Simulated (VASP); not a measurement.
# What PBEsol and HSE06 cost for Mg5Zn11Si16P32

The system is a periodic cell of composition Mg5Zn11Si16P32. A run at the HSE06 level (64 atoms, 1×1×1 k mesh) needed 4.0 min in VASP, on one NVIDIA H100 GPU and 1 MPI rank on an Intel Xeon Platinum 8481C (Sapphire Rapids).

Cell: 64 atoms, space group P1, edges of 10.892, 10.900 and 10.423 Å, angles of 90°, 19.34 Å³ per atom. Single points with forces and stress, run with VASP 6.6.1. Settings: plane waves to 520 eV with PAW (Mg, P, Si, Zn); no spin polarisation.

| Method | k mesh | Gap (eV) | Pressure (GPa) | Largest force (eV/Å) | Wall time | Hardware | Notes |
| --- | --- | --- | --- | --- | --- | --- | --- |
| PBEsol | 1×1×1 shifted | 1.82 | 0.1 | 0.084 | 29 min | 1 MPI rank, Intel Xeon Platinum 8481C (Sapphire Rapids) | symmetry off; also fields on a grid |
| HSE06 | 1×1×1 | 1.99 | 1.3 | 0.533 | 4.0 min | 1 × NVIDIA H100 + 1 MPI rank, Intel Xeon Platinum 8481C (Sapphire Rapids) | PRECFOCK = Fast |

No ratio is drawn from the two times, since the runs differ in hardware and settings. The time of HSE06 includes a first step with PBE, which took 43 s.

Each step of the HSE06 run was launched with `mpirun -np 1 vasp_gam > vasp.out`.

Each time is the wall time of a single run on a shared host, where other jobs can slow it. Other jobs may have used the GPU too. Gaps are read on the k mesh, which can miss the band edges. The results hold for the settings shown, and need not be converged.
